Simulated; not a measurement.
# The cost of calculations on Si2H4SOCl2

Si2H4SOCl2 (SMILES O[SiH2]S[SiH](Cl)Cl) has 10 atoms, and is taken here as neutral and with spin multiplicity 1. A run at the CCSD(T)/def2-TZVPP level (297 basis functions) took 6.0 s, on one NVIDIA H100 GPU and 2 threads of an AMD EPYC 7R13 (Zen 3). Every run below took under ten seconds.

Neighbour distances include: Si–Cl 2.04 to 2.05 Å, Si–S 2.11 to 2.15 Å, Si–O 1.64 Å, Si–H 1.47 to 1.48 Å. Single points, computed with an electronic-structure code. Each run used one NVIDIA H100 GPU and 2 threads of an AMD EPYC 7R13 (Zen 3).

| Method | Basis | Energy (hartree) | Correlation energy (hartree) | HOMO–LUMO gap (eV) | Dipole (D) | Wall time | Notes |
| --- | --- | --- | --- | --- | --- | --- | --- |
| PBE-D4 | def2-TZVPP (297 functions) | −1974.60095 | – | 5.44 | 1.37 | 2.5 s | also forces |
| r²SCAN-D4 | def2-TZVPP (297 functions) | −1975.35021 | – | 6.09 | 1.42 | 2.7 s | also forces |
| B3LYP-D4 | def2-TZVPP (297 functions) | −1975.62440 | – | 7.13 | 1.42 | 2.7 s | also forces |
| PBE0-D4 | def2-TZVPP (297 functions) | −1974.76599 | – | 7.58 | – | 2.3 s |  |
| ωB97X-V | def2-TZVPP (297 functions) | −1975.20687 | – | 12.02 | – | 3.7 s |  |
| B2PLYP | def2-TZVPP (297 functions) | −1974.84366 | – | – | – | 2.9 s | 26 frozen orbitals |
| MP2 | def2-QZVPP (527 functions) | −1973.09132 | −1.12735 | – | – | 4.4 s | 26 frozen orbitals |
| CCSD(T) | def2-TZVPP (297 functions) | −1973.05001 | −1.14449 | – | – | 6.0 s | 26 frozen orbitals |

No ratio to PBE-D4/def2-TZVPP is drawn for the higher levels, because of different settings or a GPU on a shared host.

The CCSD(T)/def2-TZVPP run was launched with `dft run in.yaml --threads 2 --pin off --events-out ev --progress --plain --max-ram 22528MiB --backend cuda --devices 0, --max-vram 18GiB`.

Each time is the wall time of a single run on a shared host, where other jobs can slow it. Other jobs may have used the GPU too. The times of the program are those of a development build of December 2026. Unless noted, its times include a search for a lower state from other starts. Results belong to these settings; their convergence is not shown here.
